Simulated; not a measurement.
# The cost of calculations on C2H4AlSi

C2H4AlSi (SMILES C#[C][AlH][SiH2]) has 8 atoms, and is taken here as neutral and with spin multiplicity 2. A run at the r²SCAN-D4/def2-SVP level (84 basis functions) needed 3.9 s, on 2 threads of an Intel Xeon at 2.5 GHz (Skylake/Cascade Lake). Every run below took under ten seconds.

Neighbour distances include: Al–Si 2.38 Å, Al–C 1.96 Å, C–C 1.21 Å, Si–H 1.48 Å. Single points, run with an electronic-structure code. Settings: unrestricted. Hardware for each run: 2 threads of an Intel Xeon at 2.5 GHz (Skylake/Cascade Lake).

| Method | Basis | Energy (hartree) | Wall time | Notes |
| --- | --- | --- | --- | --- |
| r²SCAN-D4 | def2-SVP (84 functions) | −610.08568 | 3.9 s | no search from other starts |
| HF | STO-3G (32 functions) | −601.62413 | 1.4 s |  |

No ratio is drawn from the two times, since the runs differ in settings. ⟨S²⟩ of the unrestricted determinant reaches 0.93, against 0.75 for a pure spin state.

The r²SCAN-D4/def2-SVP run was launched with `dft run input.yaml --threads 2 --pin off --max-ram 4350MiB --events-out events.jsonl --progress --plain --runs-dir runs`.

Each time is the wall time of a single run on a host shared with other jobs, which makes it rough. The times of the program are those of a development build of December 2026. Unless noted, its times include a search for a lower state from other starts. The results hold for the settings shown, and need not be converged.
